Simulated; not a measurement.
# The cost of calculations on BSi2NH8S

BSi2NH8S (SMILES NB(S)[SiH2][SiH3]) has 13 atoms, and is taken here as neutral and with spin multiplicity 1. A run at the CCSD(T)/def2-TZVPP level (300 basis functions) finished in 3.4 min, on 4 threads of an Arm Neoverse V2. Every run below took under five minutes.

Neighbour distances include: Si–Si 2.34 Å, B–S 1.81 Å, B–Si 2.02 Å, B–N 1.39 Å. Single points, computed with an electronic-structure code. Each one ran with 4 threads of an Arm Neoverse V2.

| Method | Basis | Energy (hartree) | Correlation energy (hartree) | HOMO–LUMO gap (eV) | Dipole (D) | Wall time | Notes |
| --- | --- | --- | --- | --- | --- | --- | --- |
| PBE-D4 | def2-TZVPP (300 functions) | −1061.14084 | – | 4.78 | 3.09 | 2.8 s | also forces |
| r²SCAN-D4 | def2-TZVPP (300 functions) | −1061.59263 | – | 5.26 | 3.10 | 5.5 s | also forces |
| PBE0-D4 | def2-TZVPP (300 functions) | −1061.24450 | – | 6.84 | – | 3.5 s |  |
| ωB97M-V | def2-TZVPP (300 functions) | −1061.60214 | – | 10.90 | 3.06 | 14 s | also forces |
| ωB97X-V | def2-TZVPP (300 functions) | −1061.54632 | – | 11.27 | – | 9.5 s |  |
| B2PLYP | def2-TZVPP (300 functions) | −1061.27298 | – | – | – | 6.5 s | 17 frozen orbitals |
| MP2 | def2-QZVPP (564 functions) | −1060.15330 | −0.80130 | – | – | 25 s | 17 frozen orbitals |
| CCSD(T) | def2-TZVPP (300 functions) | −1060.17214 | −0.85277 | – | – | 3.4 min | 17 frozen orbitals |

On like hardware and at like settings, r²SCAN-D4/def2-TZVPP took about 2.0 times as long as PBE-D4/def2-TZVPP, and ωB97M-V/def2-TZVPP about 4.8 times. No ratio to PBE-D4/def2-TZVPP is drawn for the other higher levels, since the runs differ in settings.

Neighbour distances at the start include: Si–Si 2.25 Å, B–S 1.86 Å, B–Si 1.91 Å, B–N 1.50 Å. Geometry optimisations, computed with an electronic-structure code.

| Method | Basis | Energy (hartree) | Dipole (D) | Wall time | Hardware | Notes |
| --- | --- | --- | --- | --- | --- | --- |
| PBE-D4 | def2-SVP (122 functions) | −1060.70522 | 3.06 | 36 s | 4 threads, Arm Neoverse V2 |  |
| r²SCAN-D4 | STO-3G (45 functions) | −1049.41980 | 2.65 | 2.7 min | 1 thread, Arm Neoverse V1 | no search from other starts |
| PBE0 | def2-SVP (122 functions) | −1060.80268 | 3.13 | 45 s | 2 threads, AMD EPYC 9R45 (Zen 5) |  |

No ratio to PBE-D4/def2-SVP is drawn for r²SCAN-D4/STO-3G or PBE0/def2-SVP, since the runs differ in hardware and settings.

The CCSD(T)/def2-TZVPP run was launched with `dft run in.yaml --threads 4 --pin off --events-out ev --progress --plain --max-ram 10444MiB`.

Times are wall-clock times, each measured once on a shared host, where other jobs can slow it. The program was a development build of December 2026, and later builds may differ in speed. Unless noted, its times include a search for a lower state from other starts. The results hold for the settings shown, and need not be converged.
